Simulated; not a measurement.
# The cost of calculations on LiGeH4

LiGeH4 has 6 atoms, and is taken here with a charge of +1 and with spin multiplicity 1. A run at the CCSD(T)/def2-TZVPPD level (144 basis functions) finished in 9.5 s, on 2 threads of an Arm Neoverse V2. Every run below took under ten seconds.

Neighbour distances: Ge–H 1.52 to 1.59 Å, Li–H 1.76 Å. Single points, run with an electronic-structure code. Each one ran with 2 threads of an Arm Neoverse V2.

| Method | Basis | Energy (hartree) | Correlation energy (hartree) | HOMO–LUMO gap (eV) | Wall time | Notes |
| --- | --- | --- | --- | --- | --- | --- |
| PBE-D4 | def2-TZVPPD (144 functions) | −2086.34142 | – | – | 1.0 s |  |
| revPBE-D4 | def2-TZVPPD (144 functions) | −2086.53739 | – | – | 1.1 s |  |
| B97M-V | def2-TZVPPD (144 functions) | −2086.33846 | – | – | 4.4 s |  |
| r²SCAN-D4 | def2-TZVPPD (144 functions) | −2086.67759 | – | – | 2.2 s |  |
| B3LYP-D4 | def2-TZVPPD (144 functions) | −2086.75668 | – | – | 1.4 s |  |
| PBE0-D4 | def2-TZVPPD (144 functions) | −2086.40691 | – | 8.45 | 1.2 s |  |
| ωB97M-V | def2-TZVPPD (144 functions) | −2086.55073 | – | – | 4.4 s |  |
| B2PLYP | def2-TZVPPD (144 functions) | −2086.31403 | – | – | 2.2 s | 9 frozen orbitals |
| MP2 | def2-QZVPPD (262 functions) | −2085.55321 | −0.57277 | – | 5.0 s | 9 frozen orbitals |
| CCSD(T) | def2-TZVPPD (144 functions) | −2085.28164 | −0.34360 | – | 9.5 s | 9 frozen orbitals |

At the same numerical settings on the same kind of machine, ωB97M-V/def2-TZVPPD took about 4.4 times as long as PBE-D4/def2-TZVPPD, B2PLYP/def2-TZVPPD about 2.2 times and CCSD(T)/def2-TZVPPD about 9.5 times. No ratio to PBE-D4/def2-TZVPPD is drawn for MP2/def2-QZVPPD, since the runs differ in settings.

The CCSD(T)/def2-TZVPPD run was launched with `dft run in.yaml --threads 2 --pin off --events-out ev --progress --plain --max-ram 5222MiB`.

Times are wall-clock times, each measured once on a host shared with other jobs, which makes it rough. The program was a development build of December 2026, and later builds may differ in speed. Unless noted, its times include a search for a lower state from other starts. The results hold for the settings shown, and need not be converged.
